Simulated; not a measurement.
# The cost of calculations on EuF3

The system is a crystal of composition EuF3. A run at the HSE06 level (4 atoms, 4×4×4 k mesh) finished in 79 s, on 2 threads of an Arm Neoverse V1, building on an earlier run. Every run below took under five minutes.

Cell: 4 atoms, space group Pm-3m, edges of 4.505 Å, angles of 90°, 22.85 Å³ per atom. Single points with forces, stress and populations, run with an electronic-structure code. Settings: plane waves to 420 eV with PAW. Each one ran with 2 threads of an Arm Neoverse V1.

| Method | k mesh | Gap (eV) | Pressure (GPa) | Net moment (μB) | Wall time | Notes |
| --- | --- | --- | --- | --- | --- | --- |
| PBE+U | 6×6×6 | none | −1.2 | – | 5.3 s | U = 6 eV on Eu; no spin polarisation |
| HSE06 | 4×4×4 | 4.80 | −1.5 | 6.00 | 79 s | spin-polarised; started from an earlier run; also fields on a grid |

No ratio is drawn from the two times, since the runs differ in settings.

The HSE06 run was launched with `dft run input.yaml --threads 2 --pin off --max-ram 2662MiB --backend cpu --events-out ev --progress --plain --runs-dir out`.

Times are wall-clock times, each measured once on a host shared with other jobs, which makes it rough. The times of the program are those of a development build of December 2026. With spin, its times can include a search for a lower state. Gaps are read on the k mesh, which can miss the band edges. The results hold for the settings shown, and need not be converged.
